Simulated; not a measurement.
# C7Ge: results and run times by method

C7Ge has 8 atoms, and is taken here with a charge of +1 and with spin multiplicity 2. A run at the CCSD(T)/def2-SVP level (130 basis functions) finished in 66 s, on 4 threads of an Arm Neoverse V2, building on an earlier run. Every run below took under five minutes.

Neighbour distances: Ge–C 2.03 Å, C–C 1.28 to 1.32 Å. Single points, run with an electronic-structure code. Settings: unrestricted; no search from other starts; started from an earlier run. Hardware for each run: 4 threads of an Arm Neoverse V2.

| Method | Basis | Energy (hartree) | Correlation energy (hartree) | Wall time | Notes |
| --- | --- | --- | --- | --- | --- |
| BLYP-D4 | def2-TZVP (265 functions) | −2343.23925 | – | 5.5 s |  |
| revPBE-D4 | def2-TZVP (265 functions) | −2343.02752 | – | 6.5 s |  |
| r²SCAN-D4 | def2-TZVP (265 functions) | −2343.03813 | – | 12 s |  |
| PBE0-D4 | def2-TZVP (265 functions) | −2342.60670 | – | 16 s |  |
| B2PLYP | def2-TZVP (265 functions) | −2342.60130 | – | 14 s | 16 frozen orbitals |
| MP2 | def2-TZVP (265 functions) | −2341.01840 | −1.08607 | 14 s | 16 frozen orbitals |
| CCSD(T) | def2-SVP (130 functions) | −2340.44059 | −1.07099 | 66 s | 16 frozen orbitals |

No ratio to BLYP-D4/def2-TZVP is drawn for the higher levels, because of different settings or a start from an earlier run. ⟨S²⟩ of the unrestricted determinant reaches 2.52, against 0.75 for a pure spin state. The T1 diagnostic reaches 0.063, so coupled cluster is less dependable here than usual.

The CCSD(T)/def2-SVP run was launched with `dft run in.yaml --threads 4 --pin off --events-out ev --progress --plain --max-ram 4787MiB`.

Times are wall-clock times, each measured once on a host shared with other jobs, which makes it rough. The program was a development build of December 2026, and later builds may differ in speed. The results hold for the settings shown, and need not be converged.
